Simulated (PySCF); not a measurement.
# CH7OS at 2 levels of theory: results, times and hardware

CH7OS (SMILES C[OH2+].S) has 10 atoms, and is taken here with a charge of +1 and with spin multiplicity 1. An NMR calculation at the PBE0/pcSseg-2 level (213 basis functions) took 22 s in PySCF, on 1 thread of an Arm Neoverse V1. Every run below took under a minute.

Neighbour distances: C–O 1.46 Å, S–H 1.35 Å, O–H 0.97 to 1.07 Å, C–H 1.09 to 1.10 Å. No bond of normal length joins CH5O and H2S, which come within 1.89 Å. TDDFT calculation with polarisability, computed with PySCF 2.14.0 (with in-house routines). Settings: def2-SVPD (126 functions); density fitting. CAM-B3LYP (6 singlets and 2 triplets) took 10 s on 1 thread of an Arm Neoverse V1. Result: lowest singlet excitation 7.00 eV, HOMO–LUMO gap 10.51 eV.

The geometry is the same as above. NMR calculation with field gradients, computed with PySCF 2.14.0 (with in-house routines). Settings: pcSseg-2 (213 functions); density fitting. PBE0 took 22 s on 1 thread of an Arm Neoverse V1. Result: mean C shielding 122.2 ppm, mean H shielding 25.64 ppm, HOMO–LUMO gap 8.41 eV.

Each time is the wall time of a single run on a host shared with other jobs, which makes it rough. The results hold for the settings shown, and need not be converged.
